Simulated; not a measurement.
# What r²SCAN and MP2 cost for SiNHOCl

SiNHOCl (SMILES [NH][Si](=O)Cl) has 5 atoms, and is taken here as neutral and with spin multiplicity 2. A run at the MP2/def2-TZVPP level (160 basis functions) took 24 s, on 1 thread of an AMD EPYC (Zen 3).

Neighbour distances: Si–Cl 2.03 Å, Si–O 1.53 Å, Si–N 1.71 Å, N–H 1.02 Å. Single points, computed with an electronic-structure code. Settings: unrestricted. Hardware for each run: 1 thread of an AMD EPYC (Zen 3).
- PBE0 (def2-TZVPD, 175 functions; also forces): 36 s; energy −879.94874 hartree, dipole 3.57 D
- MP2 (def2-TZVPP, 160 functions; 12 frozen orbitals): 24 s; energy −879.13955 hartree, correlation energy −0.70028 hartree
- CCSD(T) (def2-SVP, 69 functions; 12 frozen orbitals): 26 s; energy −878.57702 hartree, correlation energy −0.58073 hartree

No ratio to PBE0/def2-TZVPD is drawn for MP2/def2-TZVPP or CCSD(T)/def2-SVP, since the runs differ in settings.

Another geometry was used too. Neighbour distances: Si–Cl 2.05 Å, Si–O 1.50 Å, Si–N 1.66 Å, N–H 1.01 Å. Single point, run with an electronic-structure code. Settings: def2-SVP (69 functions); unrestricted; no search from other starts. r²SCAN-D4 took 9.9 s on 1 thread of an AMD EPYC (Zen 3). Result: energy −879.79890 hartree.

The MP2/def2-TZVPP run was launched with `dft run input.yaml --threads 1 --pin off --max-ram 2610MiB --events-out events.jsonl --progress --plain --runs-dir runs`.

Each time is the wall time of a single run on a shared host, where other jobs can slow it. The times of the program are those of a development build of December 2026. Unless noted, its times include a search for a lower state from other starts. The results hold for the settings shown, and need not be converged.
